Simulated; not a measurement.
# The cost of calculations on Si54Cl

The system is a supercell of composition Si54Cl with a charge of −1 per cell. A run at the HSE06 level (55 atoms, 1×1×1 shifted k mesh) took 37 s, on 8 threads of an Intel Xeon Platinum 8488C (Sapphire Rapids), building on an earlier run. Every run below took under a minute.

Cell: 55 atoms, edges of 11.603 Å, angles of 60°, 20.08 Å³ per atom. Single points with forces, run with an electronic-structure code. Settings: no spin polarisation. Each one ran with 8 threads of an Intel Xeon Platinum 8488C (Sapphire Rapids).

| Method | Basis | k mesh | Gap (eV) | Largest force (eV/Å) | Wall time | Notes |
| --- | --- | --- | --- | --- | --- | --- |
| PBE | PAW (an earlier set), 420 eV | 2×2×2 shifted | 0.88 | 0.013 | 9.6 s | started from an earlier run; also populations and analysis of states |
| r²SCAN | PAW (an earlier set), 500 eV | 2×2×2 shifted | 1.08 | 0.069 | 27 s |  |
| HSE06 | PAW (an earlier set), 420 eV | 1×1×1 shifted | – | 0.217 | 37 s | started from an earlier run; also populations and analysis of states |

No ratio to PBE is drawn for r²SCAN or HSE06, since the runs differ in settings. At one k point in this cell, the results of HSE06 may be off.

The HSE06 run was launched with `dft run input.yaml --threads 8 --pin off --max-ram 18841MiB --backend cpu --events-out ev --progress --plain --runs-dir out`.

Times are wall-clock times, each measured once on a host shared with other jobs, which makes it rough. The program was a development build of December 2026, and later builds may differ in speed. Gaps lie between the cell's highest filled and lowest empty level on the k mesh. Results belong to these settings; their convergence is not shown here.
